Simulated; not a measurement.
# How long does PBE0 take for K2N2H4?

K2N2H4 has 8 atoms, and is taken here with a charge of −1 and with spin multiplicity 2. A run at the PBE0-D4/def2-TZVPD level (182 basis functions) finished in 11 s, on 4 threads of an Intel Xeon at 2.5 GHz, building on an earlier run. Every run below took under a minute.

Neighbour distances: K–K 3.58 Å, K–N 2.65 Å, N–H 1.03 Å. Single points, run with an electronic-structure code. Settings: def2-TZVPD (182 functions); unrestricted; no search from other starts; started from an earlier run. Each one ran with 4 threads of an Intel Xeon at 2.5 GHz.
- PBE-D4: 7.5 s; energy −1311.28408 hartree
- r²SCAN-D4: 13 s; energy −1311.70980 hartree
- PBE0-D4: 11 s; energy −1311.37506 hartree

No ratio to PBE-D4 is drawn for r²SCAN-D4 or PBE0-D4, because of a start from an earlier run. The highest filled level lies above zero in at least one run, where the extra charge is then held only by the finite basis.

The PBE0-D4 run was launched with `dft run in.yaml --threads 4 --pin off --events-out ev --progress --plain --max-ram 3916MiB`.

Times are wall-clock times, each measured once on a shared host, where other jobs can slow it. The program was a development build of December 2026, and later builds may differ in speed. The results hold for the settings shown, and need not be converged.
